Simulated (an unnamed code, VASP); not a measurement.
# What r²SCAN cost for MgTlF3

The system is a crystal of composition MgTlF3. A relaxation of cell and atoms at the r²SCAN+rVV10 level (10 atoms, 8×8×4 k mesh) finished in 4.4 min in the unnamed code, on 4 threads of an Arm Neoverse V1.

Starting cell: 10 atoms, space group Cmcm, edges of 5.911, 5.911 and 9.329 Å, angles of 90°, 90° and 151.4°, 15.61 Å³ per atom. Relaxation of cell and atoms, run with the unnamed code. Further output: fields on a grid. Settings: plane waves to 500 eV with PAW; an 8×8×4 k mesh; no spin polarisation. r²SCAN+rVV10 took 4.4 min on 4 threads of an Arm Neoverse V1. Result: relaxed volume 14.05 Å³/atom, gap 1.31 eV.

The cell is the same as at the start above. Single point with forces, stress and fields on a grid, computed with VASP 6.6.1. Settings: plane waves to 600 eV with PAW (F, Mg, Tl_d); a 6×6×4 k mesh; no spin polarisation; PBEsol. Result: gap 1.81 eV, pressure −0.5 GPa, largest force 0.026 eV/Å.

The r²SCAN+rVV10 run was launched with `dft run input.yaml --threads 4 --pin off --max-ram 4608MiB --backend cpu --events-out ev --progress --plain --runs-dir out`.

Times are wall-clock times, each measured once on a shared host, where other jobs can slow it. The unnamed code was a development build of December 2026, and later builds may differ in speed. Gaps are read on the k mesh, which can miss the band edges. Results belong to these settings; their convergence is not shown here.
